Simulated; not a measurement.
# What HF and PBE-QIDH cost for CO2

CO2 (SMILES O=C=[O+]) has 3 atoms, and is taken here with a charge of +1 and with spin multiplicity 4, which need not be its ground state. A run at the PBE-QIDH/cc-pCVTZ level (129 basis functions) finished in 4.7 s, on 2 threads of an AMD EPYC 7R13 (Zen 3). Every run below took under ten seconds.

Neighbour distances: C–O 1.17 Å. Single points, run with an electronic-structure code. Settings: unrestricted. Hardware for each run: 2 threads of an AMD EPYC 7R13 (Zen 3).

| Method | Basis | Energy (hartree) | Wall time | Notes |
| --- | --- | --- | --- | --- |
| HF | def2-mTZVP (67 functions) | −186.97506 | 3.1 s |  |
| PBE-QIDH | cc-pCVTZ (129 functions) | −187.60702 | 4.7 s | 3 frozen orbitals; density fitting |

No ratio is drawn from the two times, since the runs differ in settings.

The PBE-QIDH/cc-pCVTZ run was launched with `dft run in.yaml --threads 2 --pin off --events-out ev --progress --plain --max-ram 32768MiB --backend cpu`.

Each time is the wall time of a single run on a shared host, where other jobs can slow it. The times of the program are those of a development build of December 2026. Unless noted, its times include a search for a lower state from other starts. Results belong to these settings; their convergence is not shown here.
